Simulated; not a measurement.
# CH4LiMgN at 6 levels of theory: results, times and hardware

CH4LiMgN has 8 atoms, and is taken here as neutral and with spin multiplicity 1. A run at the CCSD(T)/def2-TZVPP level (169 basis functions) finished in 85 s, on 2 threads of an Arm Neoverse N1.

Neighbour distances include: Mg–C 1.98 Å, Li–Mg 2.49 Å, C–N 1.28 Å, Mg–H 1.86 Å. Single points, run with an electronic-structure code. Settings: def2-TZVPP (169 functions). Each run used 2 threads of an Arm Neoverse N1.

| Method | Energy (hartree) | Correlation energy (hartree) | HOMO–LUMO gap (eV) | Wall time | Notes |
| --- | --- | --- | --- | --- | --- |
| PBE-D4 | −302.53707 | – | – | 2.9 s |  |
| r²SCAN-D4 | −302.71575 | – | – | 6.5 s |  |
| B3LYP-D4 | −302.85199 | – | – | 3.8 s |  |
| PBE0-D4 | −302.56499 | – | 2.98 | 3.8 s |  |
| ωB97M-V | −302.74045 | – | – | 15 s |  |
| CCSD(T) | −302.33224 | −0.68233 | – | 85 s | 3 frozen orbitals |

With matching settings and hardware, r²SCAN-D4 took about 2.3 times as long as PBE-D4, ωB97M-V about 5.1 times and CCSD(T) about 30 times.

The CCSD(T) run was launched with `dft run in.yaml --threads 2 --pin off --events-out ev --progress --plain --max-ram 4352MiB`.

Times are wall-clock times, each measured once on a shared host, where other jobs can slow it. The program was a development build of December 2026, and later builds may differ in speed. Unless noted, its times include a search for a lower state from other starts. The results hold for the settings shown, and need not be converged.
